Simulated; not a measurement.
# Timings for C9H12O: r²SCAN and B3LYP

C9H12O (SMILES CC(C)c1cccc(O)c1) has 22 atoms, and is taken here as neutral and with spin multiplicity 3, which need not be its ground state. A run at the B3LYP-D4/def2-TZVP level (382 basis functions) took 82 s, on 4 threads of an Intel Xeon Platinum 8488C (Sapphire Rapids). Every run below took under five minutes.

Neighbour distances: C–O 1.37 Å, C–C 1.39 to 1.53 Å, O–H 0.96 Å, C–H 1.08 to 1.09 Å. Single point with forces, run with an electronic-structure code. Settings: def2-TZVP (382 functions); unrestricted. B3LYP-D4 took 82 s on 4 threads of an Intel Xeon Platinum 8488C (Sapphire Rapids). Result: energy −425.46331 hartree, dipole 1.19 D.

Another geometry was used too. Neighbour distances: C–O 1.36 Å, C–C 1.38 to 1.53 Å, O–H 0.96 Å, C–H 1.08 to 1.10 Å. Single point, computed with an electronic-structure code. Settings: def2-SVP (200 functions); unrestricted; no search from other starts. r²SCAN-D4 took 11 s on 4 threads of an Arm Neoverse V1. Result: energy −424.70567 hartree.

The B3LYP-D4/def2-TZVP run was launched with `dft run input.yaml --threads 4 --pin off --max-ram 11264MiB --backend cpu --events-out ev --progress --plain --runs-dir out`.

Times are wall-clock times, each measured once on a shared host, where other jobs can slow it. The program was a development build of December 2026, and later builds may differ in speed. Unless noted, its times include a search for a lower state from other starts. The results hold for the settings shown, and need not be converged.
